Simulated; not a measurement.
# How long does CCSD(T) take for BGeH5S?

BGeH5S (SMILES B[S][GeH3]) has 8 atoms, and is taken here as neutral and with spin multiplicity 1. A run at the CCSD(T)/def2-TZVPP level (191 basis functions) finished in 71 s, on 2 threads of an Arm Neoverse V1. Every run below took under five minutes.

Neighbour distances: Ge–S 2.24 Å, B–S 1.77 Å, Ge–H 1.53 Å, B–H 1.19 Å. Single points, run with an electronic-structure code. Hardware for each run: 2 threads of an Arm Neoverse V1.

| Method | Basis | Energy (hartree) | Correlation energy (hartree) | HOMO–LUMO gap (eV) | Dipole (D) | Wall time | Notes |
| --- | --- | --- | --- | --- | --- | --- | --- |
| LDA | def2-TZVPP (191 functions) | −2498.22787 | – | 4.56 | – | 1.4 s |  |
| revPBE-D4 | def2-TZVPP (191 functions) | −2502.86788 | – | 4.73 | – | 2.3 s |  |
| B97M-V | def2-TZVPP (191 functions) | −2502.61924 | – | 5.25 | – | 12 s |  |
| r²SCAN-D4 | def2-TZVPP (191 functions) | −2503.03831 | – | 5.23 | 1.40 | 6.0 s | also forces |
| CAM-B3LYP-D4 | def2-TZVPP (191 functions) | −2503.20763 | – | 9.08 | – | 4.1 s |  |
| HSE06-D4 | def2-TZVPP (191 functions) | −2502.64609 | – | 5.94 | – | 3.9 s |  |
| PBE0-D4 | def2-TZVPP (191 functions) | −2502.65581 | – | 6.72 | – | 3.5 s |  |
| PBE-QIDH | def2-TZVPP (191 functions) | −2502.23537 | – | – | – | 6.5 s | 15 frozen orbitals |
| MP2 | def2-QZVPP (366 functions) | −2501.42615 | −0.82935 | – | – | 21 s | 15 frozen orbitals |
| RPA@PBE | def2-TZVPP (191 functions) | −2501.42868 | −0.94027 | – | – | 4.6 s | 15 frozen orbitals |
| CCSD(T) | def2-TZVPP (191 functions) | −2501.14990 | −0.60766 | – | – | 71 s | 15 frozen orbitals |

On like hardware and at like settings, PBE-QIDH/def2-TZVPP took about 4.7 times as long as LDA/def2-TZVPP, RPA@PBE/def2-TZVPP about 3.3 times and CCSD(T)/def2-TZVPP about 50 times. No ratio to LDA/def2-TZVPP is drawn for r²SCAN-D4/def2-TZVPP or MP2/def2-QZVPP, since the runs differ in settings.

The CCSD(T)/def2-TZVPP run was launched with `dft run in.yaml --threads 2 --pin off --events-out ev --progress --plain --max-ram 4352MiB`.

Each time is the wall time of a single run on a host shared with other jobs, which makes it rough. The times of the program are those of a development build of December 2026. Unless noted, its times include a search for a lower state from other starts. Results belong to these settings; their convergence is not shown here.
